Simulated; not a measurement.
# What HF and r²SCAN cost for C2H4FSi

C2H4FSi (SMILES FC=[C-][SiH3]) has 8 atoms, and is taken here with a charge of −1 and with spin multiplicity 1. A run at the r²SCAN-D4/def2-SVPD level (119 basis functions) needed 7.9 s, on 2 threads of an AMD EPYC (Zen 3). Every run below took under ten seconds.

Neighbour distances include: Si–C 1.82 Å, C–F 1.65 Å, C–C 1.27 Å, Si–H 1.49 to 1.50 Å. Single points, computed with an electronic-structure code. Hardware for each run: 2 threads of an AMD EPYC (Zen 3).
- r²SCAN-D4 (def2-SVPD, 119 functions; no search from other starts): 7.9 s; energy −467.57044 hartree
- HF (STO-3G, 28 functions): 0.73 s; energy −460.46190 hartree

No cost ratio is given, since the runs differ in settings.

The r²SCAN-D4/def2-SVPD run was launched with `dft run input.yaml --threads 2 --pin off --max-ram 4350MiB --events-out events.jsonl --progress --plain --runs-dir runs`.

Times are wall-clock times, each measured once on a host shared with other jobs, which makes it rough. The program was a development build of December 2026, and later builds may differ in speed. Unless noted, its times include a search for a lower state from other starts. The results hold for the settings shown, and need not be converged.
